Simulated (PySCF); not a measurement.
# What HCTH407 and PBE0 cost for C3H3FN2S

C3H3FN2S (SMILES N#CC(F)C(N)=S) has 10 atoms, and is taken here as neutral and with spin multiplicity 1. An NMR calculation at the PBE0/pcSseg-1 level (141 basis functions) needed 14 s in PySCF, on 1 thread of an Arm Neoverse V1. Every run below took under a minute.

Neighbour distances include: C–S 1.63 Å, C–F 1.38 Å, C–N 1.14 to 1.34 Å, C–C 1.46 to 1.52 Å. NMR calculations, computed with PySCF 2.14.0 (with in-house routines). Settings: density fitting. Each run used 1 thread of an Arm Neoverse V1.
- HCTH407 (MINI, 42 functions): 7.7 s; mean C shielding 133.2 ppm, mean H shielding 23.87 ppm, HOMO–LUMO gap 2.66 eV
- PBE0 (pcSseg-1, 141 functions; also field gradients): 14 s; mean C shielding 52.5 ppm, mean H shielding 25.20 ppm, HOMO–LUMO gap 5.10 eV

No ratio is drawn from the two times, since the runs differ in settings.

Each time is the wall time of a single run on a shared host, where other jobs can slow it. Results belong to these settings; their convergence is not shown here.
